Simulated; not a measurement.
# What PBEsol and HSE06 cost for Ta7InO20

The system is a supercell of composition Ta7InO20. A run at the HSE06 level (28 atoms, 1×1×1 shifted k mesh) finished in 61 s, on 8 threads of an Intel Xeon 6975P-C (Granite Rapids), building on an earlier run.

Cell: 28 atoms, edges of 12.505, 6.727 and 13.272 Å, angles of 68.6°, 30.1° and 81.3°, 17.42 Å³ per atom. Single points with forces, computed with an electronic-structure code. Settings: a 1×1×1 shifted k mesh; spin-polarised; total moment held.

| Method | Basis | Gap (eV) | Largest force (eV/Å) | Net moment (μB) | Wall time | Hardware | Notes |
| --- | --- | --- | --- | --- | --- | --- | --- |
| PBEsol | PAW (an earlier set), 550 eV | 0.38 | 0.017 | 2.00 | 6.4 s | 8 threads, Intel Xeon 6975P-C (Granite Rapids) |  |
| r²SCAN | PAW (an earlier set), 500 eV | 0.44 | 0.544 | 2.00 | 8.8 s | 8 threads, Intel Xeon 6975P-C (Granite Rapids) |  |
| HSE06 | PAW (an earlier set), 420 eV | 0.98 | 1.822 | 2.00 | 61 s | 8 threads, Intel Xeon 6975P-C (Granite Rapids) | started from an earlier run; also populations, field gradients and analysis of states |
| HSE06 | PAW (an earlier set), 420 eV | 0.98 | 1.823 | 2.00 | 30 s | 1 × NVIDIA H100 + 2 threads, AMD EPYC 7R13 (Zen 3) | started from an earlier run; also populations, field gradients and analysis of states |

No ratio to PBEsol is drawn for r²SCAN, HSE06 (CPU) or HSE06 (GPU), since the runs differ in hardware or settings. At one k point in this cell, the results of HSE06 (CPU) and HSE06 (GPU) may be off.

The HSE06 (CPU) run was launched with `dft run input.yaml --threads 8 --pin off --max-ram 19783MiB --backend cpu --events-out ev --progress --plain --runs-dir out`.

Times are wall-clock times, each measured once on a host shared with other jobs, which makes it rough. Other jobs may have used the GPU too. The times of the program are those of a development build of December 2026. With spin, its times can include a search for a lower state. Gaps lie between the cell's highest filled and lowest empty level on the k mesh. The 1×1×1 mesh is coarse, and a denser one would cost more. Results belong to these settings; their convergence is not shown here.
